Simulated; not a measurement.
# The cost of calculations on InH2SF

InH2SF has 5 atoms, and is taken here with a charge of +1 and with spin multiplicity 2. A run at the CCSD(T)/def2-QZVPP level (269 basis functions) took 20 s, on one NVIDIA H100 GPU and 2 threads of an AMD EPYC 7R13 (Zen 3). Every run below took under a minute.

Neighbour distances: In–S 2.36 Å, In–F 1.95 Å, In–H 1.69 Å, S–H 1.35 Å. Single points, computed with an electronic-structure code. Settings: unrestricted; core potential.

| Method | Basis | Energy (hartree) | Correlation energy (hartree) | Wall time | Hardware | Notes |
| --- | --- | --- | --- | --- | --- | --- |
| PBE-D4 | def2-TZVPP (151 functions) | −688.85657 | – | 17 s | 2 threads, AMD EPYC 7R13 (Zen 3) |  |
| r²SCAN-D4 | def2-TZVPP (151 functions) | −689.12163 | – | 15 s | 2 threads, AMD EPYC 7R13 (Zen 3) |  |
| B3LYP-D4 | def2-TZVPP (151 functions) | −689.20586 | – | 11 s | 2 threads, AMD EPYC 7R13 (Zen 3) |  |
| PBE0-D4 | def2-TZVPP (151 functions) | −688.88191 | – | 7.0 s | 2 threads, AMD EPYC 7R13 (Zen 3) |  |
| ωB97M-V | def2-TZVPP (151 functions) | −689.01100 | – | 22 s | 2 threads, AMD EPYC 7R13 (Zen 3) |  |
| B2PLYP | def2-TZVPP (151 functions) | −688.72162 | – | 11 s | 2 threads, AMD EPYC 7R13 (Zen 3) | 10 frozen orbitals |
| CCSD(T) | def2-TZVPP (151 functions) | −687.84503 | −0.71650 | 14 s | 1 × NVIDIA H100 + 2 threads, AMD EPYC 7R13 (Zen 3) | 10 frozen orbitals |
| CCSD(T) | def2-QZVPP (269 functions) | −688.06875 | −0.92175 | 20 s | 1 × NVIDIA H100 + 2 threads, AMD EPYC 7R13 (Zen 3) | 10 frozen orbitals |

No ratio to PBE-D4/def2-TZVPP is drawn for the higher levels, because of different hardware or settings or searches for a lower state. A busy host probably lengthened the runs of CCSD(T)/def2-TZVPP and CCSD(T)/def2-QZVPP.

The CCSD(T)/def2-QZVPP run was launched with `dft run in.yaml --threads 2 --pin off --events-out ev --progress --plain --max-ram 32768MiB --backend cuda --devices 0, --max-vram 18GiB`.

Each time is the wall time of a single run on a host shared with other jobs, which makes it rough. Other jobs may have used the GPU too. The times of the program are those of a development build of December 2026. Unless noted, its times include a search for a lower state from other starts. The results hold for the settings shown, and need not be converged.
